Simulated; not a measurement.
# CH7BSeSi at 2 levels of theory: results, times and hardware

CH7BSeSi (SMILES [BH3-][Si+](C)[SeH]) has 11 atoms, and is taken here as neutral and with spin multiplicity 1. A run at the r²SCAN-D4/def2-SVP level (113 basis functions) took 2.6 s, on 2 threads of an Arm Neoverse V1. Every run below took under ten seconds.

Neighbour distances include: Si–Se 2.33 Å, Si–C 1.91 Å, B–Si 1.97 Å, Se–H 1.43 Å. Single points, run with an electronic-structure code. Each one ran with 2 threads of an Arm Neoverse V1.

| Method | Basis | Energy (hartree) | Wall time | Notes |
| --- | --- | --- | --- | --- |
| r²SCAN-D4 | def2-SVP (113 functions) | −2757.69199 | 2.6 s | no search from other starts |
| HF | STO-3G (44 functions) | −2725.00485 | 0.24 s |  |

No ratio is drawn from the two times, since the runs differ in settings.

The r²SCAN-D4/def2-SVP run was launched with `dft run input.yaml --threads 2 --pin off --max-ram 4350MiB --events-out events.jsonl --progress --plain --runs-dir runs`.

Each time is the wall time of a single run on a host shared with other jobs, which makes it rough. The times of the program are those of a development build of December 2026. Unless noted, its times include a search for a lower state from other starts. Results belong to these settings; their convergence is not shown here.
